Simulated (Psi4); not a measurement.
# C2H2BF: results and run times by method

C2H2BF has 6 atoms, and is taken here with a charge of +2 and with spin multiplicity 1. A run at the B3LYP/def2-SVPD level (99 basis functions) finished in 13 s in Psi4, on 1 thread of an AMD EPYC 9R45 (Zen 5).

Neighbour distances include: B–F 1.27 Å, C–C 1.22 Å, B–C 1.50 Å, C–H 1.07 Å. Single points, run with Psi4 1.11. Settings: def2-SVPD (99 functions). Each run used 1 thread of an AMD EPYC 9R45 (Zen 5).
- M06-L: 24 s; energy −200.81310 hartree, HOMO–LUMO gap 0.67 eV
- B3LYP (also forces): 13 s; energy −200.83347 hartree, HOMO–LUMO gap 2.11 eV
- CAM-B3LYP: 12 s; energy −200.72636 hartree, HOMO–LUMO gap 4.70 eV
- PBE0 (also forces): 13 s; energy −200.59107 hartree, HOMO–LUMO gap 2.47 eV

No ratio to M06-L is drawn for B3LYP, CAM-B3LYP or PBE0, since the runs differ in settings.

The B3LYP run was launched with `python run.py`.

Each time is the wall time of a single run on a shared host, where other jobs can slow it. Results belong to these settings; their convergence is not shown here.
